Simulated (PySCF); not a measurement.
# C10H10N2O at 3 levels of theory: results, times and hardware

C10H10N2O (SMILES Cn1c(=O)ccn1-c1ccccc1) has 23 atoms, and is taken here as neutral and with spin multiplicity 1. An NMR calculation at the B3LYP/pcSseg-1 level (271 basis functions) took 2.2 min in PySCF, on 1 thread of an AMD EPYC 9R14 (Zen 4). Every run below took under five minutes.

Neighbour distances include: N–N 1.38 Å, C–O 1.22 Å, C–N 1.36 to 1.43 Å, C–C 1.35 to 1.44 Å. NMR calculations, computed with PySCF 2.14.0 (with in-house routines). Settings: pcSseg-1 (271 functions); density fitting. Each one ran with 1 thread of an AMD EPYC 9R14 (Zen 4).
- PBE: 3.0 min; mean C shielding 62.0 ppm, mean H shielding 25.67 ppm, HOMO–LUMO gap 2.95 eV
- B3LYP: 2.2 min; mean C shielding 57.8 ppm, mean H shielding 25.83 ppm, HOMO–LUMO gap 4.43 eV
- PBE0: 1.7 min; mean C shielding 63.4 ppm, mean H shielding 25.62 ppm, HOMO–LUMO gap 4.80 eV

No ratio to PBE is drawn for B3LYP or PBE0, because of possibly different loads on the hosts. A busy host probably lengthened the runs of PBE, B3LYP and PBE0.

Each time is the wall time of a single run on a shared host, where other jobs can slow it. The results hold for the settings shown, and need not be converged.
